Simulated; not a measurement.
# What PBEsol and r²SCAN cost for ZnS

The system is a crystal of composition ZnS. A relaxation of cell and atoms at the r²SCAN+rVV10 level (4 atoms, 12×12×4 k mesh) needed 71 s, on 2 threads of an Arm Neoverse V2. Every run below took under five minutes.

Starting cell: 4 atoms, space group P6_3mc, edges of 3.783, 3.783 and 6.207 Å, angles of 90°, 90° and 120°, 19.23 Å³ per atom. Relaxation of cell and atoms, run with an electronic-structure code. Settings: plane waves to 500 eV with PAW; a 12×12×4 k mesh; no spin polarisation. r²SCAN+rVV10 took 71 s on 2 threads of an Arm Neoverse V2. Result: relaxed volume 19.36 Å³/atom, gap 2.78 eV.

Starting cell: 8 atoms, edges of 3.757, 7.527 and 6.170 Å, angles of 90.3°, 90° and 120.2°, 18.86 Å³ per atom. Relaxation of cell and atoms, run with an electronic-structure code. Further output: fields on a grid. Settings: plane waves to 420 eV with PAW; a 6×4×4 k mesh; no spin polarisation. PBEsol took 75 s on 2 threads of an Arm Neoverse V2. Result: relaxed volume 19.23 Å³/atom, gap 2.15 eV.

The r²SCAN+rVV10 run was launched with `dft run input.yaml --threads 2 --pin off --max-ram 2211MiB --backend cpu --events-out ev --progress --plain --runs-dir out`.

Times are wall-clock times, each measured once on a shared host, where other jobs can slow it. The program was a development build of December 2026, and later builds may differ in speed. Gaps are read on the k mesh, which can miss the band edges. The results hold for the settings shown, and need not be converged.
